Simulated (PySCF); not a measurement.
# C5H4Cl2O: results and run times by method

C5H4Cl2O (SMILES C#CC(Cl)(Cl)CC=O) has 12 atoms, and is taken here as neutral and with spin multiplicity 1. A TDDFT calculation at the PBE0/def2-SVPD level (209 basis functions) took 45 s in PySCF, on 1 thread of an Arm Neoverse V1. Every run below took under a minute.

Neighbour distances: C–Cl 1.80 to 1.81 Å, C–O 1.19 Å, C–C 1.20 to 1.52 Å, C–H 1.05 to 1.10 Å. TDDFT calculations with polarisability, run with PySCF 2.14.0 (with in-house routines). Settings: def2-SVPD (209 functions); density fitting. Each one ran with 1 thread of an Arm Neoverse V1.

| Method | Lowest singlet excitation (eV) | HOMO–LUMO gap (eV) | Wall time | Notes |
| --- | --- | --- | --- | --- |
| BLYP | 3.84 | 3.67 | 42 s | 3 singlets and 5 triplets; Tamm–Dancoff |
| PBE0 | 4.17 | 6.28 | 45 s | 6 singlets and 2 triplets; also fields on a grid |

No ratio is drawn from the two times, since the runs differ in settings.

Each time is the wall time of a single run on a host shared with other jobs, which makes it rough. The results hold for the settings shown, and need not be converged.
